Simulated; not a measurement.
# Si8O15: results and run times by method

The system is a supercell of composition Si8O15 with a charge of +2 per cell. A run at the HSE06 level (23 atoms, 1×1×1 shifted k mesh) finished in 4.3 s, on 8 threads of an Intel Xeon 6975P-C (Granite Rapids), building on an earlier run. Every run below took under ten seconds.

Cell: 23 atoms, edges of 8.726, 8.726 and 7.186 Å, angles of 65.7°, 65.7° and 48.6°, 15.93 Å³ per atom. Single points with forces, computed with an electronic-structure code. Settings: a 1×1×1 shifted k mesh; no spin polarisation. Each run used 8 threads of an Intel Xeon 6975P-C (Granite Rapids).

| Method | Basis | Gap (eV) | Largest force (eV/Å) | Wall time | Notes |
| --- | --- | --- | --- | --- | --- |
| PBE | PAW (an earlier set), 550 eV | 4.51 | 0.028 | 1.1 s |  |
| r²SCAN | PAW (an earlier set), 500 eV | 5.17 | 0.513 | 1.4 s |  |
| HSE06 | PAW (an earlier set), 420 eV | 6.32 | 0.613 | 4.3 s | started from an earlier run; also populations and analysis of states |

No ratio to PBE is drawn for r²SCAN or HSE06, since the runs differ in settings.

The HSE06 run was launched with `dft run input.yaml --threads 8 --pin off --max-ram 19783MiB --backend cpu --events-out ev --progress --plain --runs-dir out`.

Each time is the wall time of a single run on a host shared with other jobs, which makes it rough. The times of the program are those of a development build of December 2026. Gaps lie between the cell's highest filled and lowest empty level on the k mesh. The 1×1×1 mesh is coarse, and a denser one would cost more. Results belong to these settings; their convergence is not shown here.
